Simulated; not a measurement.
# Ge5 at 3 levels of theory: results, times and hardware

Ge5 has 5 atoms, and is taken here with a charge of +1 and with spin multiplicity 2. A run at the PBE0-D4/def2-TZVP level (240 basis functions) needed 28 s, on 4 threads of an Intel Xeon Platinum 8488C (Sapphire Rapids). Every run below took under a minute.

Neighbour distances: Ge–Ge 2.47 Å. Single points, computed with an electronic-structure code. Settings: def2-TZVP (240 functions); unrestricted; no search from other starts. Each one ran with 4 threads of an Intel Xeon Platinum 8488C (Sapphire Rapids).
- PBE-D4 (started from an earlier run): 12 s; energy −10383.28728 hartree
- r²SCAN-D4 (started from an earlier run): 32 s; energy −10384.77002 hartree
- PBE0-D4: 28 s; energy −10383.51971 hartree

No ratio to PBE-D4 is drawn for r²SCAN-D4 or PBE0-D4, because of different settings or a start from an earlier run.

The PBE0-D4 run was launched with `dft run in.yaml --threads 4 --pin off --events-out ev --progress --plain --max-ram 4787MiB`.

Each time is the wall time of a single run on a host shared with other jobs, which makes it rough. The program was a development build of December 2026, and later builds may differ in speed. The results hold for the settings shown, and need not be converged.
